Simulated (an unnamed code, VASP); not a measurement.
# How long does r²SCAN take for Pb3F?

The system is a crystal of composition Pb3F. A relaxation of cell and atoms at the r²SCAN level (4 atoms, 4×4×4 k mesh) finished in 18 s in the unnamed code, on 1 thread of an Intel Xeon 6975P-C (Granite Rapids).

Starting cell: 4 atoms, space group Pm-3m, edges of 4.529 Å, angles of 90°, 23.23 Å³ per atom. Relaxation of cell and atoms, computed with the unnamed code. Further output: fields on a grid. Settings: plane waves to 500 eV with PAW; a 4×4×4 k mesh; no spin polarisation. r²SCAN took 18 s on 1 thread of an Intel Xeon 6975P-C (Granite Rapids). Result: relaxed volume 25.41 Å³/atom, no gap.

Starting cell: 4 atoms, space group Pm-3m, edges of 4.654 Å, angles of 90°, 25.20 Å³ per atom. Relaxation of cell and atoms, computed with VASP 6.6.1. Settings: plane waves to 600 eV with PAW (F, Pb_d); a 10×10×10 k mesh; no spin polarisation; PBE. Result: relaxed volume 26.27 Å³/atom, no gap.

The r²SCAN run was launched with `dft run input.yaml --threads 1 --pin off --max-ram 2560MiB --backend cpu --events-out ev --progress --plain --runs-dir out`.

Times are wall-clock times, each measured once on a shared host, where other jobs can slow it. The times of the unnamed code are those of a development build of December 2026. Results belong to these settings; their convergence is not shown here.
